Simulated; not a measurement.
# How long does PBE0 take for C4H6FLi?

C4H6FLi has 12 atoms, and is taken here as neutral and with spin multiplicity 3, which need not be its ground state. A run at the PBE0/def2-TZVPD level (259 basis functions) took 14 s, on 2 threads of an Arm Neoverse V2.

Neighbour distances: C–C 1.34 to 1.46 Å, Li–F 1.59 Å, Li–C 2.46 to 2.47 Å, C–H 1.09 Å. Single point, run with an electronic-structure code. Settings: def2-TZVPD (259 functions); unrestricted. PBE0 took 14 s on 2 threads of an Arm Neoverse V2. Result: energy −263.09836 hartree.

Another geometry was used too. Neighbour distances: C–C 1.33 to 1.45 Å, Li–F 1.53 Å, Li–C 2.24 Å, C–H 1.08 Å. Single point, run with an electronic-structure code. Settings: def2-SVP (109 functions); unrestricted; no search from other starts. r²SCAN-D4 took 3.9 s on 2 threads of an Arm Neoverse V2. Result: energy −262.95713 hartree.

The PBE0/def2-TZVPD run was launched with `dft run input.yaml --threads 2 --pin off --max-ram 4350MiB --events-out events.jsonl --progress --plain --runs-dir runs`.

Each time is the wall time of a single run on a host shared with other jobs, which makes it rough. The times of the program are those of a development build of December 2026. Unless noted, its times include a search for a lower state from other starts. Results belong to these settings; their convergence is not shown here.
